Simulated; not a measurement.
# Be4Zn20O24 at 2 levels of theory: results, times and hardware

The system is an interface cell of composition Be4Zn20O24. A run at the HSE06 level (48 atoms, 3×4×1 k mesh) needed 45 s, on one NVIDIA GB300 GPU and 8 threads of an Arm Neoverse V2.

Cell: 48 atoms, edges of 4.347, 2.693 and 38.225 Å, angles of 90°. Single points with forces, populations and analysis of states, run with an electronic-structure code. Settings: a 3×4×1 k mesh; no spin polarisation. Each one ran with one NVIDIA GB300 GPU and 8 threads of an Arm Neoverse V2.
- r²SCAN (plane waves to 500 eV with PAW): 4.3 s; gap 1.09 eV, largest force 0.050 eV/Å
- HSE06 (plane waves to 420 eV with PAW): 45 s; gap 2.25 eV, largest force 0.100 eV/Å

No ratio is drawn from the two times, since the runs differ in settings.

The HSE06 run was launched with `dft run in.yaml --threads 8 --pin off --max-ram 118750MiB --runs-dir r --events-out ev --progress --plain --backend cuda --devices 0,`.

Times are wall-clock times, each measured once on a shared host, where other jobs can slow it. Other jobs may have used the GPU too. The times of the program are those of a development build of December 2026. Gaps lie between the cell's highest filled and lowest empty level on the k mesh. Results belong to these settings; their convergence is not shown here.
